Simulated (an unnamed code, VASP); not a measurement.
# What r²SCAN cost for ScOF

The system is a crystal of composition ScOF. A relaxation of cell and atoms at the r²SCAN+rVV10 level (12 atoms, 4×4×4 k mesh) finished in 73 s in the unnamed code, on 4 threads of an Arm Neoverse V1.

Starting cell: 12 atoms, space group P2_1/c, edges of 5.154, 5.125 and 5.213 Å, angles of 90°, 100° and 90°, 11.30 Å³ per atom. Relaxation of cell and atoms, computed with the unnamed code. Settings: plane waves to 500 eV with PAW; a 4×4×4 k mesh; no spin polarisation. r²SCAN+rVV10 took 73 s on 4 threads of an Arm Neoverse V1. Result: relaxed volume 11.34 Å³/atom, gap 5.04 eV.

The cell is the same as at the start above. Single point with forces and stress, run with VASP 6.6.1. Settings: plane waves to 600 eV with PAW (F, O, Sc_sv); a 4×4×4 k mesh; no spin polarisation; PBEsol. Result: gap 4.54 eV, pressure 0.7 GPa, largest force 0.042 eV/Å.

The r²SCAN+rVV10 run was launched with `dft run input.yaml --threads 4 --pin off --max-ram 4608MiB --backend cpu --events-out ev --progress --plain --runs-dir out`.

Times are wall-clock times, each measured once on a shared host, where other jobs can slow it. The unnamed code was a development build of December 2026, and later builds may differ in speed. Gaps are read on the k mesh, which can miss the band edges. Results belong to these settings; their convergence is not shown here.
